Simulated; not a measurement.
# YTl at 2 levels of theory: results, times and hardware

The system is a crystal of composition YTl. A relaxation of cell and atoms at the r²SCAN level (2 atoms, 16×16×12 k mesh) needed 2.0 min, on 1 thread of a virtual AMD Turin (Zen 5). Every run below took under five minutes.

Starting cell: 2 atoms, space group P4/mmm, edges of 3.455, 3.455 and 4.528 Å, angles of 90°, 27.02 Å³ per atom. Relaxations of cell and atoms, run with an electronic-structure code. Settings: a 16×16×12 k mesh; no spin polarisation.

| Method | Basis | Relaxed volume (Å³/atom) | Gap (eV) | Wall time | Hardware | Notes |
| --- | --- | --- | --- | --- | --- | --- |
| PBE | PAW, 420 eV | 27.38 | none | 85 s | 1 thread, Arm Neoverse V1 |  |
| r²SCAN | PAW, 500 eV | 26.86 | none | 2.0 min | 1 thread, virtual AMD Turin (Zen 5) | also fields on a grid |

No ratio is drawn from the two times, since the runs differ in hardware and settings.

The r²SCAN run was launched with `dft run input.yaml --threads 1 --pin off --max-ram 3072MiB --backend cpu --events-out ev --progress --plain --runs-dir out`.

Each time is the wall time of a single run on a shared host, where other jobs can slow it. The program was a development build of December 2026, and later builds may differ in speed. The results hold for the settings shown, and need not be converged.
